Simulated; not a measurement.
# How long does CCSD(T) take for GaSi2NH8O2?

GaSi2NH8O2 (SMILES [NH2][GaH][O][SiH2]O[SiH3]) has 14 atoms, and is taken here as neutral and with spin multiplicity 1. A run at the CCSD(T)/def2-SVP level (150 basis functions) took 66 s, on 2 threads of an Arm Neoverse V1. Every run below took under five minutes.

Neighbour distances include: Ga–O 1.80 Å, Ga–N 1.80 Å, Si–O 1.64 to 1.67 Å, Ga–H 1.55 Å. Single points, computed with an electronic-structure code. Each run used 2 threads of an Arm Neoverse V1.

| Method | Basis | Energy (hartree) | Correlation energy (hartree) | Wall time | Notes |
| --- | --- | --- | --- | --- | --- |
| MP2 | def2-TZVPP (337 functions) | −2711.43140 | −1.16384 | 19 s | 22 frozen orbitals |
| CCSD(T) | def2-SVP (150 functions) | −2710.56083 | −1.02024 | 66 s | 22 frozen orbitals |

No cost ratio is given, since the runs differ in settings.

Another geometry was used too. Neighbour distances include: Ga–O 1.77 Å, Ga–N 1.83 Å, Si–O 1.61 to 1.64 Å, Ga–H 1.53 Å. Single point, run with an electronic-structure code. Settings: def2-SVP (150 functions); no search from other starts. r²SCAN-D4 took 4.8 s on 2 threads of an Arm Neoverse V1. Result: energy −2713.25452 hartree, HOMO–LUMO gap 5.34 eV.

The CCSD(T)/def2-SVP run was launched with `dft run input.yaml --threads 2 --pin off --max-ram 6090MiB --events-out events.jsonl --progress --plain --runs-dir runs`.

Each time is the wall time of a single run on a host shared with other jobs, which makes it rough. The times of the program are those of a development build of December 2026. Unless noted, its times include a search for a lower state from other starts. Results belong to these settings; their convergence is not shown here.
